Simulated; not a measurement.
# LaHBr2 at 2 levels of theory: results, times and hardware

The system is a crystal of composition LaHBr2. A relaxation of cell and atoms at the r²SCAN level (8 atoms, 6×6×2 k mesh) finished in 76 s, on 1 thread of an Intel Xeon Platinum 8259CL (Cascade Lake). Every run below took under five minutes.

Starting cell: 8 atoms, space group P6_3/mmc, edges of 4.115, 4.115 and 14.832 Å, angles of 90°, 90° and 120°, 27.19 Å³ per atom. Relaxations of cell and atoms, computed with an electronic-structure code. Settings: a 6×6×2 k mesh; no spin polarisation.

| Method | Basis | Relaxed volume (Å³/atom) | Gap (eV) | Wall time | Hardware |
| --- | --- | --- | --- | --- | --- |
| PBE | PAW, 420 eV | 29.06 | 3.70 | 36 s | 1 thread, Intel Xeon Platinum 8488C (Sapphire Rapids) |
| r²SCAN | PAW, 500 eV | 26.72 | 4.27 | 76 s | 1 thread, Intel Xeon Platinum 8259CL (Cascade Lake) |

No ratio is drawn from the two times, since the runs differ in hardware and settings.

The r²SCAN run was launched with `dft run input.yaml --threads 1 --pin off --max-ram 2560MiB --backend cpu --events-out ev --progress --plain --runs-dir out`.

Times are wall-clock times, each measured once on a shared host, where other jobs can slow it. The program was a development build of December 2026, and later builds may differ in speed. Gaps are read on the k mesh, which can miss the band edges. Results belong to these settings; their convergence is not shown here.
